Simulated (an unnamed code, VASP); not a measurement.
# Timings for In4BiN3: PBE, HSE06 and more

The system is a crystal of composition In4BiN3. A run at the HSE06 level (8 atoms, 4×4×4 k mesh) needed 55 s in the unnamed code, on one NVIDIA H100 GPU and 2 threads of an AMD EPYC 7R13 (Zen 3).

Cell: 8 atoms, space group P-43m, edges of 5.432 Å, angles of 90°, 20.03 Å³ per atom. Single points with forces and stress, run with the unnamed code. Settings: no spin polarisation.
- PBE (plane waves to 420 eV with PAW; 6×6×6 mesh; also bands on a path): 14 s on 2 threads of an AMD EPYC 7R13 (Zen 3); no gap, pressure 3.1 GPa, largest force 0.129 eV/Å
- r²SCAN (plane waves to 500 eV with PAW; 4×4×4 mesh): 8.0 s on 2 threads of an Arm Neoverse V2; no gap, pressure 0.0 GPa, largest force 0.000 eV/Å
- HSE06 (plane waves to 420 eV with PAW; 4×4×4 mesh; also bands on a path): 55 s on one NVIDIA H100 GPU and 2 threads of an AMD EPYC 7R13 (Zen 3); no gap, pressure −0.8 GPa, largest force 0.287 eV/Å

No ratio to PBE is drawn for r²SCAN or HSE06, since the runs differ in hardware and settings.

Starting cell: 8 atoms, space group P-43m, edges of 5.496 Å, angles of 90°, 20.75 Å³ per atom. Relaxation of cell and atoms, run with VASP 6.6.1. Settings: plane waves to 660 eV with PAW (Bi_d, In_d, N); a 4×4×4 k mesh; no spin polarisation; r²SCAN with 1 MPI rank on an Intel Xeon. Result: relaxed volume 20.10 Å³/atom, no gap.

Each step of the r²SCAN (VASP) run was launched with `mpirun -np 1 vasp_std > vasp.out`.

Times are wall-clock times, each measured once on a shared host, where other jobs can slow it. Other jobs may have used the GPU too. The unnamed code was a development build of December 2026, and later builds may differ in speed. The results hold for the settings shown, and need not be converged.
